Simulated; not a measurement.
# How long does HSE06 take for Al15N15F?

The system is a supercell of composition Al15N15F. A run at the HSE06 level (31 atoms, 1×1×1 shifted k mesh) finished in 17 s, on 8 threads of an Intel Xeon 6975P-C (Granite Rapids), building on an earlier run. Every run below took under a minute.

Cell: 31 atoms, edges of 6.260, 6.260 and 10.035 Å, angles of 90°, 90° and 120°, 10.98 Å³ per atom. Single points with forces, computed with an electronic-structure code. Settings: a 1×1×1 shifted k mesh; spin-polarised; total moment held. Hardware for each run: 8 threads of an Intel Xeon 6975P-C (Granite Rapids).
- PBE (plane waves to 550 eV with PAW (an earlier set)): 2.9 s; gap 0.70 eV, largest force 0.012 eV/Å, net moment 1.00 μB
- r²SCAN (plane waves to 500 eV with PAW (an earlier set)): 4.8 s; gap 0.91 eV, largest force 0.201 eV/Å, net moment 1.00 μB
- HSE06 (plane waves to 420 eV with PAW (an earlier set); started from an earlier run; also populations, field gradients and analysis of states): 17 s; gap 1.39 eV, largest force 0.203 eV/Å, net moment 1.00 μB

No ratio to PBE is drawn for r²SCAN or HSE06, since the runs differ in settings. At one k point in this cell, the results of HSE06 may be off.

The HSE06 run was launched with `dft run input.yaml --threads 8 --pin off --max-ram 19783MiB --backend cpu --events-out ev --progress --plain --runs-dir out`.

Times are wall-clock times, each measured once on a shared host, where other jobs can slow it. The times of the program are those of a development build of December 2026. With spin, its times can include a search for a lower state. Gaps lie between the cell's highest filled and lowest empty level on the k mesh. The 1×1×1 mesh is coarse, and a denser one would cost more. The results hold for the settings shown, and need not be converged.
